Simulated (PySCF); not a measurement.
# What WP04 and PBE0 cost for C8H8O4

C8H8O4 (SMILES CC(=O)Oc1cocc1C(C)=O) has 20 atoms, and is taken here as neutral and with spin multiplicity 1. A run at the PBE0/def2-SVP level (208 basis functions) took 20 s in PySCF, on 1 thread of an Arm Neoverse V1. Every run below took under a minute.

Neighbour distances: C–O 1.20 to 1.37 Å, C–C 1.36 to 1.50 Å, C–H 1.07 to 1.09 Å. NMR calculation, run with PySCF 2.14.0 (with in-house routines). Settings: 6-31G* (184 functions); density fitting. WP04 took 37 s on 1 thread of an Arm Neoverse V1. Result: mean C shielding 73.6 ppm, mean H shielding 29.29 ppm, HOMO–LUMO gap 4.73 eV.

The geometry is the same as above. Single point, computed with PySCF 2.14.0 (with in-house routines). Settings: def2-SVP (208 functions); density fitting. PBE0 took 20 s on 1 thread of an Arm Neoverse V1. Result: energy −609.41834 hartree, HOMO–LUMO gap 5.84 eV, dipole 1.70 D.

Times are wall-clock times, each measured once on a host shared with other jobs, which makes it rough. Results belong to these settings; their convergence is not shown here.
